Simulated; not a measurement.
# Timings for TiN2: PBE, CCSD(T) and more

TiN2 has 3 atoms, and is taken here with a charge of +1 and with spin multiplicity 6, which need not be its ground state. A run at the CCSD(T)/def2-TZVPP level (126 basis functions) took 50 s, on one NVIDIA H100 GPU and 2 threads of an AMD EPYC 7R13 (Zen 3). Every run below took under five minutes.

Neighbour distances: Ti–N 1.99 Å, N–N 1.12 Å. Single points, computed with an electronic-structure code.

| Method | Basis | Energy (hartree) | Correlation energy (hartree) | Wall time | Hardware | Notes |
| --- | --- | --- | --- | --- | --- | --- |
| PBE | def2-TZVPP (126 functions) | −958.13905 | – | 16 s | 1 × NVIDIA H100 + 2 threads, AMD EPYC 7R13 (Zen 3) | unrestricted |
| r²SCAN | def2-TZVPP (126 functions) | −958.39532 | – | 21 s | 1 × NVIDIA H100 + 2 threads, AMD EPYC 7R13 (Zen 3) | unrestricted |
| HF | def2-TZVPP (126 functions) | −956.95446 | – | 57 s | 1 thread, AMD EPYC 7R13 (Zen 3) | unrestricted |
| B3LYP | def2-TZVPP (126 functions) | −958.47982 | – | 18 s | 1 × NVIDIA H100 + 2 threads, AMD EPYC 7R13 (Zen 3) | unrestricted |
| PBE0 | def2-TZVPP (126 functions) | −958.14370 | – | 5.0 s | 1 × NVIDIA H100 + 2 threads, AMD EPYC 7R13 (Zen 3) | unrestricted |
| ωB97M-V | def2-TZVPP (126 functions) | −958.36647 | – | 22 s | 1 × NVIDIA H100 + 2 threads, AMD EPYC 7R13 (Zen 3) | unrestricted |
| B2PLYP | def2-TZVPP (126 functions) | −958.11537 | – | 12 s | 1 × NVIDIA H100 + 2 threads, AMD EPYC 7R13 (Zen 3) | 11 frozen orbitals; unrestricted |
| RPA@PBE | def2-TZVPP (126 functions) | −957.55144 | −0.73152 | 9.5 s | 1 × NVIDIA H100 + 2 threads, AMD EPYC 7R13 (Zen 3) | 11 frozen orbitals; unrestricted |
| SC-NEVPT2(13,11) | def2-SVP (59 functions) | −956.96114 | – | 1.9 min | 1 thread, Arm Neoverse V2 | frozen core; restricted open-shell |
| CCSD(T) | def2-TZVPP (126 functions) | −957.33398 | −0.41895 | 50 s | 1 × NVIDIA H100 + 2 threads, AMD EPYC 7R13 (Zen 3) | 11 frozen orbitals; unrestricted |

No ratio to PBE/def2-TZVPP is drawn for the higher levels, because of different hardware or settings or searches for a lower state. Some correlated runs don't start from the lowest Hartree–Fock determinant. The T1 diagnostic reaches 0.084, so coupled cluster is less dependable here than usual.

The CCSD(T)/def2-TZVPP run was launched with `dft run in.yaml --threads 2 --pin off --events-out ev --progress --plain --max-ram 24576MiB --backend cuda --devices 0, --max-vram 18GiB`.

Times are wall-clock times, each measured once on a host shared with other jobs, which makes it rough. Other jobs may have used the GPU too. The program was a development build of December 2026, and later builds may differ in speed. Unless noted, its times include a search for a lower state from other starts. Results belong to these settings; their convergence is not shown here.
